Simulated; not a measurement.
AlBGeH3 at 5 levels of theory: results, times and hardware

AlBGeH3 (SMILES [B]1[AlH][GeH2]1) has 6 atoms, and is taken here as neutral and with spin multiplicity 2. A run at the PBE0-D4/def2-TZVPP level (163 basis functions) needed 2.5 s, on 4 threads of an Intel Xeon 6975P-C (Granite Rapids). Every run below took under ten seconds.

Neighbour distances include: Al–Ge 2.67 Å, B–Ge 1.95 Å, Al–B 1.94 Å, Ge–H 1.53 to 1.62 Å. The geometry need not be a minimum. Single points with forces, computed with an electronic-structure code. Settings: def2-TZVPP (163 functions); unrestricted. Hardware for each run: 4 threads of an Intel Xeon 6975P-C (Granite Rapids).

Method      Energy (hartree)  Dipole (D)  Wall time
PBE-D4      −2345.47033       1.40        1.4 s
r²SCAN-D4   −2345.90801       1.51        3.2 s
PBE0-D4     −2345.54763       1.54        2.5 s
r²SCAN0-D4  −2345.87908       1.61        6.5 s
ωB97M-V     −2345.79560       1.64        6.5 s

No ratio to PBE-D4 is drawn for the higher levels, because of searches for a lower state.

The PBE0-D4 run was launched with:
    dft run in.yaml --threads 4 --pin off --events-out ev --progress --plain --max-ram 5222MiB

Times are wall-clock times, each measured once on a host shared with other jobs, which makes it rough. The program was a development build of December 2026, and later builds may differ in speed. Unless noted, its times include a search for a lower state from other starts. Results belong to these settings; their convergence is not shown here.
